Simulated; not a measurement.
# What PBE and HSE06 cost for NaCl

The system is a crystal of composition NaCl. A run at the HSE06 level (4 atoms, 6×6×6 k mesh) needed 28 min, on 1 thread of an Arm Neoverse V1.

Cell: 4 atoms, space group I4_1md, edges of 7.306 Å, angles of 150.6°, 150.6° and 42°, 23.39 Å³ per atom. Single points with forces, stress, bands on a path, DOS and populations, run with an electronic-structure code. Settings: plane waves to 420 eV with PAW; no spin polarisation. Each run used 1 thread of an Arm Neoverse V1.

| Method | k mesh | Gap (eV) | Pressure (GPa) | Largest force (eV/Å) | Wall time | Notes |
| --- | --- | --- | --- | --- | --- | --- |
| LDA | 8×8×8 | 4.03 | −2.9 | 0.015 | 78 s | also Bader charges |
| PBE | 8×8×8 | 4.43 | 0.0 | 0.003 | 85 s | also Bader charges and fields on a grid |
| HSE06 | 6×6×6 | 5.76 | −0.5 | 0.007 | 28 min | also fields on a grid |

No ratio to PBE is drawn for HSE06, since the runs differ in settings.

The HSE06 run was launched with `dft run input.yaml --threads 1 --pin off --max-ram 2560MiB --backend cpu --events-out ev --progress --plain --runs-dir out`.

Each time is the wall time of a single run on a shared host, where other jobs can slow it. The times of the program are those of a development build of December 2026. Gaps are read on the k mesh, which can miss the band edges. The results hold for the settings shown, and need not be converged.
